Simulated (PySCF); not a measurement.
# Timings for CCl2O: mPW1PW91 and PBE0

CCl2O has 4 atoms, and is taken here as neutral and with spin multiplicity 1. An NMR calculation at the PBE0/pcSseg-1 level (82 basis functions) took 5.4 s in PySCF, on 1 thread of an AMD EPYC 7R13 (Zen 3). Every run below took under ten seconds.

Neighbour distances: Cl–Cl 2.34 Å, C–Cl 1.63 Å, C–O 1.16 Å. TDDFT calculation with polarisability, computed with PySCF 2.14.0 (with in-house routines). Settings: 6-311++G** (104 functions); density fitting; continuum solvent, tetrahydrofuran. mPW1PW91 (3 singlets) took 3.2 s on 1 thread of an AMD EPYC 7R13 (Zen 3). Result: lowest singlet excitation 3.17 eV, HOMO–LUMO gap 4.29 eV.

The geometry is the same as above. NMR calculation with field gradients, run with PySCF 2.14.0 (with in-house routines). Settings: pcSseg-1 (82 functions); density fitting. PBE0 took 5.4 s on 1 thread of an AMD EPYC 7R13 (Zen 3). Result: mean C shielding 8.7 ppm, HOMO–LUMO gap 4.05 eV.

Times are wall-clock times, each measured once on a shared host, where other jobs can slow it. The results hold for the settings shown, and need not be converged.
